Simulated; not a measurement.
# How long does r²SCAN take for CH5AlSSi?

CH5AlSSi has 9 atoms, and is taken here as neutral and with spin multiplicity 1. A run at the r²SCAN-D4/def2-SVP level (93 basis functions) needed 5.1 s, on 2 threads of an Intel Xeon at 2.5 GHz (Skylake/Cascade Lake). Every run below took under ten seconds.

Neighbour distances include: Al–S 2.11 Å, Al–Si 2.42 Å, Si–C 1.91 Å, Si–H 1.48 Å. Single points, run with an electronic-structure code. Hardware for each run: 2 threads of an Intel Xeon at 2.5 GHz (Skylake/Cascade Lake).
- r²SCAN-D4 (def2-SVP, 93 functions; no search from other starts): 5.1 s; energy −970.82187 hartree
- HF (STO-3G, 37 functions): 1.0 s; energy −958.05534 hartree

No cost ratio is given, since the runs differ in settings.

The r²SCAN-D4/def2-SVP run was launched with `dft run input.yaml --threads 2 --pin off --max-ram 4350MiB --events-out events.jsonl --progress --plain --runs-dir runs`.

Times are wall-clock times, each measured once on a shared host, where other jobs can slow it. The program was a development build of December 2026, and later builds may differ in speed. Unless noted, its times include a search for a lower state from other starts. Results belong to these settings; their convergence is not shown here.
